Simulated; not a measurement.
# How long does CCSD(T) take for B6NH7?

B6NH7 has 14 atoms, and is taken here as neutral and with spin multiplicity 1. A run at the CCSD(T)/def2-SVP level (133 basis functions) took 14 s, on 4 threads of an Arm Neoverse V1, building on an earlier run. Every run below took under a minute.

Neighbour distances: B–N 1.74 Å, B–B 1.65 to 1.81 Å, N–H 1.02 Å, B–H 1.20 Å. Single points, computed with an electronic-structure code. Settings: no search from other starts; started from an earlier run. Hardware for each run: 4 threads of an Arm Neoverse V1.

| Method | Basis | Energy (hartree) | Correlation energy (hartree) | HOMO–LUMO gap (eV) | Dipole (D) | Wall time | Notes |
| --- | --- | --- | --- | --- | --- | --- | --- |
| LDA | def2-TZVP (259 functions) | −205.95884 | – | 4.92 | – | 1.8 s |  |
| PBE-D4 | def2-TZVP (259 functions) | −207.80470 | – | 4.96 | 2.01 | 3.6 s | also forces |
| r²SCAN-D4 | def2-TZVP (259 functions) | −207.98137 | – | 5.60 | – | 6.0 s |  |
| PBE0-D4 | def2-TZVP (259 functions) | −207.84691 | – | 7.02 | – | 4.8 s |  |
| r²SCAN0-D4 | def2-TZVP (259 functions) | −207.96915 | – | 7.41 | – | 6.5 s |  |
| ωB97M-V | def2-TZVP (259 functions) | −208.00036 | – | 10.70 | – | 12 s |  |
| MP2 | def2-TZVP (259 functions) | −207.47302 | −0.86799 | – | – | 4.1 s | 7 frozen orbitals |
| CCSD(T) | def2-SVP (133 functions) | −207.21019 | −0.81969 | – | – | 14 s | 7 frozen orbitals |

No ratio to PBE-D4/def2-TZVP is drawn for the higher levels, since the runs differ in settings.

The CCSD(T)/def2-SVP run was launched with `dft run in.yaml --threads 4 --pin off --events-out ev --progress --plain --max-ram 4787MiB`.

Each time is the wall time of a single run on a host shared with other jobs, which makes it rough. The times of the program are those of a development build of December 2026. Results belong to these settings; their convergence is not shown here.
